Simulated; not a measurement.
InSiH4OF: results and run times by method

InSiH4OF (SMILES O[SiH](F)[InH2]) has 8 atoms, and is taken here as neutral and with spin multiplicity 1. A run at the CCSD(T)/def2-TZVPP level (210 basis functions) needed 99 s, on 4 threads of an Arm Neoverse V1. Every run below took under five minutes.

Neighbour distances include: In–Si 2.58 Å, Si–F 1.61 Å, Si–O 1.64 Å, In–H 1.73 Å. Single points, run with an electronic-structure code. Settings: core potential. Each one ran with 4 threads of an Arm Neoverse V1.

Method      Basis                       Energy (hartree)  Correlation energy (hartree)  HOMO–LUMO gap (eV)  Dipole (D)  Wall time  Notes
BLYP-D4     def2-TZVPP (210 functions)  −657.21984        –                             3.23                –           1.8 s
revPBE-D4   def2-TZVPP (210 functions)  −657.21889        –                             3.37                –           1.6 s
B97M-V      def2-TZVPP (210 functions)  −657.15069        –                             3.60                –           6.5 s
r²SCAN-D4   def2-TZVPP (210 functions)  −657.24682        –                             3.79                1.41        3.6 s      also forces
HSE06-D4    def2-TZVPP (210 functions)  −656.96743        –                             4.39                –           2.5 s
PBE0-D4     def2-TZVPP (210 functions)  −656.98338        –                             5.14                –           2.2 s
r²SCANh-D4  def2-TZVPP (210 functions)  −657.22167        –                             4.45                –           3.7 s
B2PLYP      def2-TZVPP (210 functions)  −656.84300        –                             –                   –           4.2 s      11 frozen orbitals
MP2         def2-QZVPP (386 functions)  −656.12299        −1.14239                      –                   –           12 s       11 frozen orbitals
RPA@PBE     def2-TZVPP (210 functions)  −656.28442        −1.38789                      –                   –           4.4 s      11 frozen orbitals
CCSD(T)     def2-TZVPP (210 functions)  −655.90871        −0.94754                      –                   –           99 s       11 frozen orbitals

With matching settings and hardware, B2PLYP/def2-TZVPP took about 2.3 times as long as BLYP-D4/def2-TZVPP, RPA@PBE/def2-TZVPP about 2.5 times and CCSD(T)/def2-TZVPP about 55 times. No ratio to BLYP-D4/def2-TZVPP is drawn for r²SCAN-D4/def2-TZVPP or MP2/def2-QZVPP, since the runs differ in settings.

The CCSD(T)/def2-TZVPP run was launched with:
    dft run in.yaml --threads 4 --pin off --events-out ev --progress --plain --max-ram 10444MiB

Times are wall-clock times, each measured once on a host shared with other jobs, which makes it rough. The program was a development build of December 2026, and later builds may differ in speed. Unless noted, its times include a search for a lower state from other starts. The results hold for the settings shown, and need not be converged.
